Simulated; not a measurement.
# MnGeSe: results and run times by method

The system is a crystal of composition MnGeSe. A relaxation of cell and atoms at the r²SCAN level (6 atoms, 6×6×4 k mesh) took 9.0 min, on 1 thread of an Arm Neoverse V1.

Starting cell: 6 atoms, space group P4/nmm, edges of 3.498, 3.498 and 7.879 Å, angles of 90°, 16.07 Å³ per atom. Relaxation of cell and atoms, computed with an electronic-structure code. Further output: populations. Settings: plane waves to 500 eV with PAW; a 6×6×4 k mesh; spin-polarised. r²SCAN took 9.0 min on 1 thread of an Arm Neoverse V1. Result: relaxed volume 18.42 Å³/atom, no gap, net moment 7.81 μB.

Starting cell: 6 atoms, space group P4/nmm, edges of 3.463, 3.463 and 7.779 Å, angles of 90°, 15.54 Å³ per atom. Relaxation of cell and atoms, computed with an electronic-structure code. Further output: populations. Settings: plane waves to 420 eV with PAW; a 10×10×6 k mesh; spin-polarised. PBEsol took 10 min on 1 thread of an Arm Neoverse V2. Result: relaxed volume 16.24 Å³/atom, no gap, net moment 6.10 μB.

The r²SCAN run was launched with `dft run input.yaml --threads 1 --pin off --max-ram 2560MiB --backend cpu --events-out ev --progress --plain --runs-dir out`.

Each time is the wall time of a single run on a shared host, where other jobs can slow it. The program was a development build of December 2026, and later builds may differ in speed. With spin, its times can include a search for a lower state. Some runs may not have reached the lowest state. The results hold for the settings shown, and need not be converged.
